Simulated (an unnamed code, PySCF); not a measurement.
# The cost of calculations on AsF3

AsF3 has 4 atoms, and is taken here with a charge of +1 and with spin multiplicity 2. A run at the CCSDT(Q)/cc-pVDZ level (69 basis functions) needed 38 s in the unnamed code, on one NVIDIA H100 GPU and 2 threads of an AMD EPYC 7R13 (Zen 3).

Neighbour distances: As–F 1.71 to 1.78 Å. Single points, computed with the unnamed code. Settings: cc-pVDZ (69 functions); unrestricted.

| Method | Energy (hartree) | Correlation energy (hartree) | Wall time | Hardware | Notes |
| --- | --- | --- | --- | --- | --- |
| PBE | −2534.38248 | – | 1.5 s | 1 thread, AMD EPYC 7R13 (Zen 3) |  |
| revPBE | −2534.71768 | – | 1.5 s | 1 thread, AMD EPYC 7R13 (Zen 3) |  |
| r²SCAN | −2534.84691 | – | 3.6 s | 1 thread, AMD EPYC 7R13 (Zen 3) |  |
| HF | −2532.06738 | – | 2.0 s | 1 thread, AMD EPYC 7R13 (Zen 3) |  |
| B3LYP | −2535.00933 | – | 2.5 s | 1 thread, AMD EPYC 7R13 (Zen 3) |  |
| PBE0 | −2534.41500 | – | 2.6 s | 1 thread, AMD EPYC 7R13 (Zen 3) |  |
| ωB97M-V | −2534.77653 | – | 9.5 s | 1 thread, AMD EPYC 7R13 (Zen 3) |  |
| B2PLYP | −2534.34324 | – | 4.0 s | 1 thread, AMD EPYC 7R13 (Zen 3) | 17 frozen orbitals |
| RPA@PBE | −2533.01343 | −1.03062 | 2.5 s | 1 thread, AMD EPYC 7R13 (Zen 3) | 17 frozen orbitals |
| CCSD(T) | −2532.76995 | −0.70257 | 12 s | 1 thread, AMD EPYC 7R13 (Zen 3) | 17 frozen orbitals |
| CCSDT(Q) | −2532.77520 | −0.70779 | 38 s | 1 × NVIDIA H100 + 2 threads, AMD EPYC 7R13 (Zen 3) | 17 frozen orbitals |

No ratio to PBE is drawn for the higher levels, because of different hardware or searches for a lower state.

Another geometry was used too. Neighbour distances: As–F 1.66 Å. Single points, run with PySCF 2.14.0. Settings: unrestricted; density fitting. Hardware for each run: 4 threads of an Arm Neoverse V2.

| Method | Basis | Energy (hartree) | Correlation energy (hartree) | Notes |
| --- | --- | --- | --- | --- |
| B2PLYP | def2-TZVPP (141 functions) | −2534.66187 | – | 12 frozen orbitals |
| MP2 | def2-TZVPP (141 functions) | −2533.30216 | −0.98178 | 12 frozen orbitals |
| CCSD(T) | def2-SVP (74 functions) | −2532.41654 | −0.79115 | 12 frozen orbitals |

The CCSDT(Q)/cc-pVDZ run was launched with `dft run in.yaml --threads 2 --pin off --events-out ev --progress --plain --max-ram 24576MiB --backend cuda --devices 0, --max-vram 18GiB`.

Each time is the wall time of a single run on a host shared with other jobs, which makes it rough. Other jobs may have used the GPU too. The times of the unnamed code are those of a development build of December 2026. Unless noted, its times include a search for a lower state from other starts. Results belong to these settings; their convergence is not shown here.
